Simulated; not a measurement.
# As4 at 3 levels of theory: results, times and hardware

As4 (SMILES [As]1=[As][As]=[As]1) has 4 atoms, and is taken here as neutral and with spin multiplicity 1. A run at the CCSD(T)/def2-SVP level (128 basis functions) needed 3.0 min, on 2 threads of an Intel Xeon at 2.5 GHz (Skylake/Cascade Lake).

Neighbour distances: As–As 2.28 to 2.51 Å. Single points, computed with an electronic-structure code. Hardware for each run: 2 threads of an Intel Xeon at 2.5 GHz (Skylake/Cascade Lake).

| Method | Basis | Energy (hartree) | Correlation energy (hartree) | Wall time | Notes |
| --- | --- | --- | --- | --- | --- |
| MP2 | def2-TZVPP (192 functions) | −8937.83755 | −1.03534 | 52 s | 36 frozen orbitals |
| CCSD(T) | def2-SVP (128 functions) | −8936.63377 | −0.95193 | 3.0 min | 36 frozen orbitals |

No ratio is drawn from the two times, since the runs differ in settings.

Another geometry was used too. Neighbour distances: As–As 2.26 to 2.53 Å. Single point, computed with an electronic-structure code. Settings: def2-SVP (128 functions); no search from other starts. r²SCAN-D4 took 3.9 s on 2 threads of an Intel Xeon at 2.5 GHz (Skylake/Cascade Lake). Result: energy −8942.41763 hartree.

The CCSD(T)/def2-SVP run was launched with `dft run input.yaml --threads 2 --pin off --max-ram 4350MiB --events-out events.jsonl --progress --plain --runs-dir runs`.

Times are wall-clock times, each measured once on a host shared with other jobs, which makes it rough. The program was a development build of December 2026, and later builds may differ in speed. Unless noted, its times include a search for a lower state from other starts. Results belong to these settings; their convergence is not shown here.
